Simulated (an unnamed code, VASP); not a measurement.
# Timings for YS: PBE, HSE06 and more

The system is a crystal of composition YS. A run at the HSE06 level (2 atoms, 6×6×6 k mesh) finished in 22 min in VASP, with 1 MPI rank on an AMD EPYC (Zen 5).

Cell: 2 atoms, space group Pm-3m, edges of 3.409 Å, angles of 90°, 19.81 Å³ per atom. Single points, computed with VASP 6.6.1. Settings: no spin polarisation.

| Method | Basis | k mesh | Gap (eV) | Pressure (GPa) | Wall time | Hardware | Notes |
| --- | --- | --- | --- | --- | --- | --- | --- |
| PBE-D4+U | PAW (S, Y_sv), 500 eV | 10×10×10 | none | 2.8 | 27 s | 1 MPI rank, AMD EPYC (Zen 5) | U = 3 eV on Y |
| r²SCAN | PAW (S, Y_sv), 550 eV | 10×10×10 | none | −0.4 | 93 s | 1 MPI rank, Intel Xeon |  |
| HSE06 | PAW (S, Y_sv), 400 eV | 6×6×6 | none | −1.7 | 22 min | 1 MPI rank, AMD EPYC (Zen 5) |  |

No ratio to PBE-D4+U is drawn for r²SCAN or HSE06, since the runs differ in hardware or settings. The times of r²SCAN and HSE06 include a first step with PBE, which took 22 s and 7.7 s.

The cell is the same as above. Single points with forces and stress, run with the unnamed code. Settings: no spin polarisation. Each run used 2 threads of an Arm Neoverse V2.

| Method | Basis | k mesh | Gap (eV) | Pressure (GPa) | Notes |
| --- | --- | --- | --- | --- | --- |
| PBE | PAW, 420 eV | 10×10×10 | none | −0.1 |  |
| r²SCAN | PAW, 500 eV | 10×10×10 | none | −0.4 | also populations and fields on a grid |
| HSE06 | PAW, 420 eV | 6×6×6 | none | −1.4 | also populations and fields on a grid |

No ratio to PBE is drawn for r²SCAN or HSE06, since the runs differ in settings.

Starting cell: 2 atoms, space group Pm-3m, edges of 3.370 Å, angles of 90°, 19.14 Å³ per atom. Relaxation of cell and atoms, computed with VASP 6.6.1. Settings: plane waves to 600 eV with PAW (S, Y_sv); a 6×6×6 k mesh; no spin polarisation. r²SCAN took 70 s with 1 MPI rank on an Intel Xeon 6975P-C (Granite Rapids). Result: relaxed volume 19.75 Å³/atom, no gap.

The time of r²SCAN includes a first step with PBE, which took 5.7 s.

Each step of the HSE06 (VASP) run was launched with `mpirun -np 1 vasp_std > vasp.out`.

Times are wall-clock times, each measured once on a host shared with other jobs, which makes it rough. Results belong to these settings; their convergence is not shown here.
